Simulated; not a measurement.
# Timings for LiCl: PBE, CCSD(T) and more

LiCl (SMILES [Cl-].[Li+]) has 2 atoms, and is taken here as neutral and with spin multiplicity 1. A run at the CCSD(T)/def2-TZVPPD level (73 basis functions) finished in 0.40 s, on 2 threads of an Arm Neoverse V2. Every run below took under ten seconds.

No bond of normal length joins Li and Cl, which come within 3.02 Å. Single points, computed with an electronic-structure code. Settings: def2-TZVPPD (73 functions). Each run used 2 threads of an Arm Neoverse V2.
- PBE-D4: 0.30 s; energy −467.54495 hartree
- r²SCAN-D4: 0.75 s; energy −467.72186 hartree
- B3LYP-D4: 0.45 s; energy −467.78330 hartree
- PBE0-D4: 0.35 s; energy −467.58424 hartree, HOMO–LUMO gap 3.57 eV
- ωB97M-V: 1.3 s; energy −467.72651 hartree
- CCSD(T) (5 frozen orbitals): 0.40 s; energy −467.25333 hartree, correlation energy −0.26462 hartree

No ratio to PBE-D4 is drawn for the higher levels, because of a very short run.

The CCSD(T) run was launched with `dft run in.yaml --threads 2 --pin off --events-out ev --progress --plain --max-ram 5222MiB`.

Each time is the wall time of a single run on a shared host, where other jobs can slow it. The program was a development build of December 2026, and later builds may differ in speed. Unless noted, its times include a search for a lower state from other starts. Results belong to these settings; their convergence is not shown here.
